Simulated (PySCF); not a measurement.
# C4H10BN: results and run times by method

C4H10BN (SMILES C=CBN(C)C) has 16 atoms, and is taken here as neutral and with spin multiplicity 1. An NMR calculation at the PBE0/pcSseg-1 level (152 basis functions) needed 16 s in PySCF, on 1 thread of an Intel Xeon 6975P-C (Granite Rapids). Every run below took under a minute.

Neighbour distances include: C–N 1.44 Å, C–C 1.34 Å, B–N 1.40 Å, B–C 1.56 Å. NMR calculation, run with PySCF 2.14.0 (with in-house routines). Settings: pcSseg-1 (152 functions); density fitting. PBE0 took 16 s on 1 thread of an Intel Xeon 6975P-C (Granite Rapids). Result: mean C shielding 91.1 ppm, mean H shielding 27.20 ppm, HOMO–LUMO gap 6.60 eV.

Neighbour distances include: C–N 1.44 Å, C–C 1.34 Å, B–N 1.40 Å, B–C 1.56 Å. TDDFT calculation with polarisability, computed with PySCF 2.14.0 (with in-house routines). Settings: def2-SVPD (200 functions); density fitting; continuum solvent, cyclohexane. ωB97X-D (6 singlets) took 30 s on 1 thread of an Arm Neoverse V2. Result: lowest singlet excitation 5.87 eV, HOMO–LUMO gap 9.79 eV.

Each time is the wall time of a single run on a host shared with other jobs, which makes it rough. The results hold for the settings shown, and need not be converged.
